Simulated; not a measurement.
# What PBE and HSE06 cost for V3Si

The system is a crystal of composition V3Si. A run at the HSE06 level (8 atoms, 4×4×4 k mesh) took 24 s, on 8 threads of an Intel Xeon Platinum 8124M (Skylake/Cascade Lake).

Starting cell: 8 atoms, space group Pm-3n, edges of 4.684 Å, angles of 90°, 12.84 Å³ per atom. Relaxations of cell and atoms, computed with an electronic-structure code. Settings: an 8×8×8 k mesh; no spin polarisation. Each run used 4 threads of an Intel Xeon at 2.7 GHz.

| Method | Basis | Relaxed volume (Å³/atom) | Gap (eV) | Wall time | Notes |
| --- | --- | --- | --- | --- | --- |
| PBE | PAW, 420 eV | 12.99 | none | 23 s | also fields on a grid |
| r²SCAN | PAW, 500 eV | 12.79 | none | 30 s |  |

No cost ratio is given, since the runs differ in settings.

Another cell: 8 atoms, space group Pm-3n, edges of 4.650 Å, angles of 90°, 12.57 Å³ per atom. Single points with forces and stress, computed with an electronic-structure code. Settings: plane waves to 420 eV with PAW (an earlier set); no spin polarisation.

| Method | k mesh | Gap (eV) | Pressure (GPa) | Wall time | Hardware |
| --- | --- | --- | --- | --- | --- |
| PBEsol | 12×12×12 | none | 0.0 | 5.0 s | 4 threads, Intel Xeon Platinum 8488C (Sapphire Rapids) |
| HSE06 | 4×4×4 | none | 1.7 | 24 s | 8 threads, Intel Xeon Platinum 8124M (Skylake/Cascade Lake) |

No cost ratio is given, since the runs differ in hardware and settings.

The HSE06 run was launched with `dft run input.yaml --threads 8 --pin off --max-ram 22528MiB --backend cpu --events-out ev --progress --plain --runs-dir out`.

Each time is the wall time of a single run on a host shared with other jobs, which makes it rough. The program was a development build of December 2026, and later builds may differ in speed. The results hold for the settings shown, and need not be converged.
